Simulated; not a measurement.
# The cost of calculations on C8H10O

C8H10O (SMILES C=CC1(C=C)CC(=O)C1) has 19 atoms, and is taken here as neutral and with spin multiplicity 1. A run at the r²SCAN-D4/def2-SVP level (176 basis functions) needed 2.8 s, on 4 threads of an Arm Neoverse V1. Every run below took under ten seconds.

Neighbour distances: C–O 1.20 Å, C–C 1.32 to 1.55 Å, C–H 1.08 to 1.09 Å. Single points, run with an electronic-structure code. Each one ran with 4 threads of an Arm Neoverse V1.

| Method | Basis | Energy (hartree) | Wall time | Notes |
| --- | --- | --- | --- | --- |
| r²SCAN-D4 | def2-SVP (176 functions) | −385.49862 | 2.8 s | no search from other starts |
| HF | STO-3G (55 functions) | −378.79049 | 0.30 s |  |

No ratio is drawn from the two times, since the runs differ in settings.

The r²SCAN-D4/def2-SVP run was launched with `dft run input.yaml --threads 4 --pin off --max-ram 8700MiB --events-out events.jsonl --progress --plain --runs-dir runs`.

Times are wall-clock times, each measured once on a shared host, where other jobs can slow it. The program was a development build of December 2026, and later builds may differ in speed. Unless noted, its times include a search for a lower state from other starts. Results belong to these settings; their convergence is not shown here.
